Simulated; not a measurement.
# How long does CCSD(T) take for ZrSiNH4Cl3?

ZrSiNH4Cl3 has 10 atoms, and is taken here as neutral and with spin multiplicity 3, which need not be its ground state. A run at the CCSD(T)/def2-SVP level (137 basis functions) finished in 2.5 min, on 4 threads of an Arm Neoverse V1, building on an earlier run.

Neighbour distances include: Zr–Cl 2.36 to 2.43 Å, Zr–N 2.26 Å, Si–N 1.80 Å, Si–H 1.48 to 1.49 Å. Single points, computed with an electronic-structure code. Settings: unrestricted; no search from other starts; core potential; started from an earlier run. Hardware for each run: 4 threads of an Arm Neoverse V1.

| Method | Basis | Energy (hartree) | Correlation energy (hartree) | Wall time | Notes |
| --- | --- | --- | --- | --- | --- |
| PBE-D4 | def2-TZVP (243 functions) | −1773.80465 | – | 8.0 s |  |
| r²SCAN-D4 | def2-TZVP (243 functions) | −1774.45400 | – | 22 s |  |
| BHLYP-D4 | def2-TZVP (243 functions) | −1774.46950 | – | 25 s |  |
| PBE0-D4 | def2-TZVP (243 functions) | −1773.92146 | – | 20 s |  |
| r²SCAN0-D4 | def2-TZVP (243 functions) | −1774.39492 | – | 33 s |  |
| MP2 | def2-TZVP (243 functions) | −1772.17862 | −1.12739 | 13 s | 21 frozen orbitals |
| CCSD(T) | def2-SVP (137 functions) | −1771.35754 | −0.94942 | 2.5 min | 21 frozen orbitals |

No ratio to PBE-D4/def2-TZVP is drawn for the higher levels, because of different settings or a start from an earlier run.

The CCSD(T)/def2-SVP run was launched with `dft run in.yaml --threads 4 --pin off --events-out ev --progress --plain --max-ram 4787MiB`.

Times are wall-clock times, each measured once on a host shared with other jobs, which makes it rough. The times of the program are those of a development build of December 2026. The results hold for the settings shown, and need not be converged.
